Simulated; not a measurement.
# What B3LYP and PBE0 cost for CH4Cl2FGa

CH4Cl2FGa has 9 atoms, and is taken here as neutral and with spin multiplicity 1. A geometry optimisation at the PBE0-D4/def2-SVP level (116 basis functions) finished in 49 s, on 2 threads of an Arm Neoverse V2. Every run below took under a minute.

Neighbour distances at the start: Ga–Cl 2.11 Å, Ga–F 1.77 Å, C–H 1.09 to 1.10 Å. No bond of normal length joins GaCl2F and CH4, which come within 2.19 Å. Geometry optimisation, run with an electronic-structure code. Settings: def2-SVP (116 functions). PBE0-D4 took 49 s on 2 threads of an Arm Neoverse V2. Result: energy −2984.42713 hartree, dipole 1.89 D.

Neighbour distances at the start: Ga–Cl 2.13 Å, Ga–F 1.73 Å, C–H 1.10 to 1.11 Å. No bond of normal length joins GaCl2F and CH4, which come within 2.13 Å. Geometry optimisation, run with an electronic-structure code. Settings: def2-SVP (116 functions). B3LYP took 15 s on 4 threads of an Intel Xeon Platinum 8488C (Sapphire Rapids). Result: energy −2985.19683 hartree, dipole 1.26 D.

The PBE0-D4 run was launched with `dft run input.yaml --threads 2 --pin off --max-ram 3072MiB --backend cpu --events-out ev --progress --plain --runs-dir out`.

Times are wall-clock times, each measured once on a host shared with other jobs, which makes it rough. The times of the program are those of a development build of December 2026. Unless noted, its times include a search for a lower state from other starts. Results belong to these settings; their convergence is not shown here.
